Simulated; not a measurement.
# C4H9FSi at 3 levels of theory: results, times and hardware

C4H9FSi (SMILES FC1CC([SiH3])C1) has 15 atoms, and is taken here as neutral and with spin multiplicity 1. A run at the CCSD(T)/def2-SVP level (133 basis functions) finished in 51 s, on 2 threads of an Intel Xeon at 2.5 GHz (Skylake/Cascade Lake). Every run below took under a minute.

Neighbour distances include: Si–C 1.89 Å, C–F 1.38 Å, C–C 1.54 to 1.56 Å, Si–H 1.51 Å. Single points, run with an electronic-structure code. Each one ran with 2 threads of an Intel Xeon at 2.5 GHz (Skylake/Cascade Lake).

| Method | Basis | Energy (hartree) | Correlation energy (hartree) | Wall time | Notes |
| --- | --- | --- | --- | --- | --- |
| MP2 | def2-TZVPP (323 functions) | −546.20985 | −1.05300 | 30 s | 10 frozen orbitals |
| CCSD(T) | def2-SVP (133 functions) | −545.69654 | −0.93593 | 51 s | 10 frozen orbitals |

No ratio is drawn from the two times, since the runs differ in settings.

Another geometry was used too. Neighbour distances include: Si–C 1.90 Å, C–F 1.38 Å, C–C 1.53 to 1.54 Å, Si–H 1.46 Å. Single point, computed with an electronic-structure code. Settings: def2-SVP (133 functions); no search from other starts. r²SCAN-D4 took 8.7 s on 2 threads of an Intel Xeon at 2.5 GHz (Skylake/Cascade Lake). Result: energy −546.68653 hartree, HOMO–LUMO gap 7.35 eV.

The CCSD(T)/def2-SVP run was launched with `dft run input.yaml --threads 2 --pin off --max-ram 5220MiB --events-out events.jsonl --progress --plain --runs-dir runs`.

Each time is the wall time of a single run on a shared host, where other jobs can slow it. The program was a development build of December 2026, and later builds may differ in speed. Unless noted, its times include a search for a lower state from other starts. Results belong to these settings; their convergence is not shown here.
